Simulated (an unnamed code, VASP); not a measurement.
# BiPO4: results and run times by method

The system is a periodic cell of composition BiPO4. A relaxation of cell and atoms at the r²SCAN level (24 atoms, 5×4×4 k mesh) finished in 3.3 h in VASP, with 8 MPI ranks on an Intel Xeon 6975P-C (Granite Rapids).

Starting cell: 24 atoms, space group P2_1/c, edges of 6.467, 6.939 and 8.148 Å, angles of 90°, 126.5° and 90°, 12.25 Å³ per atom. Relaxation of cell and atoms, computed with VASP 6.6.1. Settings: plane waves to 600 eV with PAW (Bi_d, O, P); a 5×4×4 k mesh; no spin polarisation. r²SCAN took 3.3 h with 8 MPI ranks on an Intel Xeon 6975P-C (Granite Rapids). Result: relaxed volume 12.33 Å³/atom, gap 4.56 eV.

The time of r²SCAN includes a first step with PBE, which took 8.6 min.

Starting cell: 24 atoms, space group P2_1/c, edges of 6.476, 6.941 and 8.177 Å, angles of 90°, 126.6° and 90°, 12.29 Å³ per atom. Relaxation of the atoms, run with the unnamed code. Further output: populations, fields on a grid and field gradients. Settings: plane waves to 420 eV with PAW; a 5×4×4 k mesh; no spin polarisation. PBE result: gap 4.03 eV.

Each step of the r²SCAN run was launched with `mpirun -np 8 vasp_std > vasp.out`.

Each time is the wall time of a single run on a host shared with other jobs, which makes it rough. The unnamed code was a development build of December 2026. Gaps are read on the k mesh, which can miss the band edges. Results belong to these settings; their convergence is not shown here.
